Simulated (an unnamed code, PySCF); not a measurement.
How long does CCSD(T) take for C5H3NS?

C5H3NS (SMILES C#Cc1cnsc1) has 10 atoms, and is taken here as neutral and with spin multiplicity 1. A run at the CCSD(T)/def2-SVP level (117 basis functions) finished in 20 s in the unnamed code, on 2 threads of an Arm Neoverse V1.

Neighbour distances include: N–S 1.63 Å, C–S 1.71 Å, C–N 1.30 Å, C–C 1.20 to 1.42 Å. NMR calculations, run with PySCF 2.14.0 (with in-house routines). Settings: density fitting. Each run used 1 thread of an Arm Neoverse V2.

Method   Basis                        Mean C shielding (ppm)  Mean H shielding (ppm)  HOMO–LUMO gap (eV)  Notes
HCTH407  aug-cc-pVDZ (192 functions)  82.4                    25.15                   3.97
PBE0     pcSseg-1 (141 functions)     62.7                    24.99                   5.85                also field gradients and fields on a grid

Another geometry was used too. Neighbour distances include: N–S 1.67 Å, C–S 1.72 Å, C–N 1.31 Å, C–C 1.21 to 1.44 Å. Single points, run with the unnamed code. Each run used 2 threads of an Arm Neoverse V1.

Method   Basis                       Energy (hartree)  Correlation energy (hartree)  Wall time  Notes
MP2      def2-TZVPP (270 functions)  −644.21702        −1.13997                      17 s       11 frozen orbitals
CCSD(T)  def2-SVP (117 functions)    −643.65938        −1.00581                      20 s       11 frozen orbitals

No ratio is drawn from the two times, since the runs differ in settings.

Neighbour distances include: N–S 1.63 Å, C–S 1.71 Å, C–N 1.30 Å, C–C 1.20 to 1.42 Å. Single point, computed with the unnamed code. Settings: def2-SVP (117 functions); no search from other starts. r²SCAN-D4 took 2.4 s on 2 threads of an Arm Neoverse V1. Result: energy −644.71337 hartree.

The CCSD(T)/def2-SVP run was launched with:
    dft run input.yaml --threads 2 --pin off --max-ram 4350MiB --events-out events.jsonl --progress --plain --runs-dir runs

Times are wall-clock times, each measured once on a shared host, where other jobs can slow it. The times of the unnamed code are those of a development build of December 2026. Unless noted, its times include a search for a lower state from other starts. Results belong to these settings; their convergence is not shown here.
